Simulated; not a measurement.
# How long does CCSD(T) take for C2H4S2?

C2H4S2 (SMILES CSC=S) has 8 atoms, and is taken here as neutral and with spin multiplicity 1. A run at the CCSD(T)/def2-TZVPP level (202 basis functions) took 71 s, on 2 threads of an Arm Neoverse V1. Every run below took under five minutes.

Neighbour distances: C–S 1.62 to 1.80 Å, C–H 1.09 Å. Single points, computed with an electronic-structure code. Each run used 2 threads of an Arm Neoverse V1.

| Method | Basis | Energy (hartree) | Correlation energy (hartree) | HOMO–LUMO gap (eV) | Dipole (D) | Wall time | Notes |
| --- | --- | --- | --- | --- | --- | --- | --- |
| BLYP-D4 | def2-TZVPP (202 functions) | −875.01663 | – | 2.35 | – | 2.4 s |  |
| revPBE-D4 | def2-TZVPP (202 functions) | −874.89946 | – | 2.38 | – | 2.5 s |  |
| B97M-V | def2-TZVPP (202 functions) | −874.83983 | – | 2.78 | – | 11 s |  |
| r²SCAN-D4 | def2-TZVPP (202 functions) | −874.94006 | – | 2.66 | 4.11 | 6.0 s | also forces |
| BHLYP-D4 | def2-TZVPP (202 functions) | −874.98693 | – | 6.46 | – | 3.7 s |  |
| HSE06-D4 | def2-TZVPP (202 functions) | −874.65075 | – | 3.61 | – | 3.8 s |  |
| PBE0-D4 | def2-TZVPP (202 functions) | −874.67021 | – | 4.39 | – | 3.5 s |  |
| PBE-QIDH | def2-TZVPP (202 functions) | −874.47770 | – | – | – | 6.5 s | 12 frozen orbitals |
| MP2 | def2-QZVPP (374 functions) | −873.91543 | −0.73636 | – | – | 23 s | 12 frozen orbitals |
| RPA@PBE | def2-TZVPP (202 functions) | −874.24652 | −1.14455 | – | – | 4.9 s | 12 frozen orbitals |
| CCSD(T) | def2-TZVPP (202 functions) | −873.91667 | −0.76379 | – | – | 71 s | 12 frozen orbitals |

With matching settings and hardware, PBE-QIDH/def2-TZVPP took about 2.7 times as long as BLYP-D4/def2-TZVPP, RPA@PBE/def2-TZVPP about 2.0 times and CCSD(T)/def2-TZVPP about 29 times. No ratio to BLYP-D4/def2-TZVPP is drawn for r²SCAN-D4/def2-TZVPP or MP2/def2-QZVPP, since the runs differ in settings.

The CCSD(T)/def2-TZVPP run was launched with `dft run in.yaml --threads 2 --pin off --events-out ev --progress --plain --max-ram 4352MiB`.

Times are wall-clock times, each measured once on a shared host, where other jobs can slow it. The program was a development build of December 2026, and later builds may differ in speed. Unless noted, its times include a search for a lower state from other starts. Results belong to these settings; their convergence is not shown here.
